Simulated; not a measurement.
Cu2F: results and run times by method

Cu2F has 3 atoms, and is taken here as neutral and with spin multiplicity 2. A run at the PBE0-D4/def2-TZVP level (121 basis functions) needed 4.4 s, on 4 threads of an Arm Neoverse N1. Every run below took under ten seconds.

Neighbour distances: Cu–F 1.87 Å. Single points, computed with an electronic-structure code. Settings: def2-TZVP (121 functions); unrestricted. Hardware for each run: 4 threads of an Arm Neoverse N1.

Method     Energy (hartree)  Wall time  Notes
PBE-D4     −3380.34981       2.8 s      no search from other starts; started from an earlier run
r²SCAN-D4  −3380.85121       6.5 s      no search from other starts; started from an earlier run
PBE0-D4    −3380.33511       4.4 s

No ratio to PBE-D4 is drawn for r²SCAN-D4 or PBE0-D4, because of different settings or a start from an earlier run.

The PBE0-D4 run was launched with:
    dft run in.yaml --threads 4 --pin off --events-out ev --progress --plain --max-ram 3916MiB

Each time is the wall time of a single run on a host shared with other jobs, which makes it rough. The program was a development build of December 2026, and later builds may differ in speed. Unless noted, its times include a search for a lower state from other starts. Results belong to these settings; their convergence is not shown here.
